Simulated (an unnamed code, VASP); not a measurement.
# How long does r²SCAN take for CaCu?

The system is a crystal of composition CaCu. A relaxation of cell and atoms at the r²SCAN level (2 atoms, 11×11×11 k mesh) took 36 s in the unnamed code, on 1 thread of an Arm Neoverse V1.

Starting cell: 2 atoms, space group Pm-3m, edges of 3.692 Å, angles of 90°, 25.17 Å³ per atom. Relaxation of cell and atoms, run with the unnamed code. Settings: plane waves to 500 eV with PAW; an 11×11×11 k mesh; no spin polarisation. r²SCAN took 36 s on 1 thread of an Arm Neoverse V1. Result: relaxed volume 22.06 Å³/atom, no gap.

Another cell: 2 atoms, space group Pm-3m, edges of 3.767 Å, angles of 90°, 26.73 Å³ per atom. Single point with fields on a grid, computed with VASP 6.6.1. Settings: plane waves to 600 eV with PAW (Ca_sv, Cu); a 6×6×6 k mesh; no spin polarisation; PBE. Result: no gap, pressure −4.3 GPa.

A busy host probably lengthened the run of PBE.

The r²SCAN run was launched with `dft run input.yaml --threads 1 --pin off --max-ram 2048MiB --backend cpu --events-out ev --progress --plain --runs-dir out`.

Each time is the wall time of a single run on a shared host, where other jobs can slow it. The unnamed code was a development build of December 2026, and later builds may differ in speed. Results belong to these settings; their convergence is not shown here.
